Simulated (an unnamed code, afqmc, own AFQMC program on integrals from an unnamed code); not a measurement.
# How long does full CI take for TiH?

TiH has 2 atoms, and is taken here as neutral and with spin multiplicity 4, which need not be its ground state. A run at the full CI/def2-TZVP level (51 basis functions) needed 5.5 min in the unnamed code, on 1 thread of an Arm Neoverse V2.

Neighbour distances: Ti–H 1.75 Å. The geometry need not be a minimum. Single points, computed with the unnamed code. Settings: unrestricted.

| Method | Basis | Energy (hartree) | Correlation energy (hartree) | Wall time | Hardware | Notes |
| --- | --- | --- | --- | --- | --- | --- |
| PBE | def2-TZVPP (78 functions) | −849.71497 | – | 17 s | 1 thread, AMD EPYC 7R13 (Zen 3) |  |
| r²SCAN | def2-TZVPP (78 functions) | −849.91514 | – | 34 s | 1 thread, AMD EPYC 7R13 (Zen 3) |  |
| HF | def2-TZVPP (78 functions) | −848.96223 | – | 4.6 s | 1 thread, AMD EPYC 7R13 (Zen 3) |  |
| B3LYP | def2-TZVPP (78 functions) | −849.96864 | – | 8.5 s | 1 thread, AMD EPYC 7R13 (Zen 3) |  |
| PBE0 | def2-TZVPP (78 functions) | −849.74517 | – | 9.0 s | 1 thread, AMD EPYC 7R13 (Zen 3) |  |
| ωB97M-V | def2-TZVPP (78 functions) | −849.88120 | – | 43 s | 1 thread, AMD EPYC 7R13 (Zen 3) |  |
| B2PLYP | def2-TZVPP (78 functions) | −849.69135 | – | 11 s | 1 thread, AMD EPYC 7R13 (Zen 3) | 9 frozen orbitals |
| RPA@PBE | def2-TZVPP (78 functions) | −849.10486 | −0.18394 | 17 s | 1 thread, AMD EPYC 7R13 (Zen 3) | 9 frozen orbitals |
| CCSD(T) | def2-TZVPP (78 functions) | −849.02890 | −0.06666 | 56 s | 1 thread, AMD EPYC 7R13 (Zen 3) | 9 frozen orbitals |
| CCSD(T) | def2-QZVPP (123 functions) | −849.04824 | −0.06932 | 53 s | 1 × NVIDIA H100 + 2 threads, AMD EPYC 7R13 (Zen 3) | 9 frozen orbitals |
| CCSDT(Q) | def2-TZVPP (78 functions) | −849.02973 | −0.06749 | 24 s | 1 × NVIDIA H100 + 2 threads, AMD EPYC 7R13 (Zen 3) | 9 frozen orbitals |
| CCSDTQ | def2-TZVP (51 functions) | −849.01603 | −0.05997 | 37 s | 1 × NVIDIA H100 + 1 thread, AMD EPYC 7R13 (Zen 3) | 9 frozen orbitals |

No ratio to PBE/def2-TZVPP is drawn for the higher levels, because of different hardware or settings or searches for a lower state. CCSDT(Q)/def2-TZVPP lies 0.83 millihartree below CCSD(T)/def2-TZVPP. The T1 diagnostic reaches 0.064, so coupled cluster is less dependable here than usual.

The geometry is the same as above. Single points, computed with afqmc (an in-house AFQMC program). Settings: def2-TZVP (51 functions); unrestricted; 5 correlated electrons; integrals made beforehand.

| Method | Energy (hartree) | Hardware | Notes |
| --- | --- | --- | --- |
| AFQMC/HF | −849.01427 | 1 thread, AMD EPYC 9R45 (Zen 5) | phaseless, with the HF trial state; statistical error 0.67 millihartree |
| AFQMC/HF | −849.01355 | 1 × NVIDIA H100 + 2 threads, AMD EPYC 7R13 (Zen 3) | phaseless, with the HF trial state; statistical error 0.38 millihartree |

Another geometry was used too. No bond of normal length joins Ti and H, which come within 5.85 Å. The geometry need not be a minimum. Single points, run with the unnamed code. Settings: def2-TZVP (51 functions). Hardware for each run: 1 thread of an Arm Neoverse V2.

| Method | Energy (hartree) | Correlation energy (hartree) | Wall time | Notes |
| --- | --- | --- | --- | --- |
| PBE | −849.61369 | – | 61 s | unrestricted |
| MP2 | −848.92877 | −0.03435 | 11 s | 9 frozen orbitals; unrestricted; also forces |
| SC-NEVPT2(5,5) | −848.92400 | – | 22 s | frozen core; restricted open-shell |
| full CI | −848.94110 | – | 5.5 min | 9 frozen orbitals; restricted open-shell |

No ratio to PBE is drawn for MP2, SC-NEVPT2(5,5) or full CI, since the runs differ in settings. ⟨S²⟩ of the unrestricted determinant reaches 4.75, against 3.75 for a pure spin state.

The full CI/def2-TZVP run was launched with `dft run in.yaml --threads 1 --pin off --events-out ev --progress --plain --max-ram 2393MiB`.

Times are wall-clock times, each measured once on a shared host, where other jobs can slow it. Other jobs may have used the GPU too. The times of the unnamed code are those of a development build of December 2026. Unless noted, its times include a search for a lower state from other starts. The results hold for the settings shown, and need not be converged.
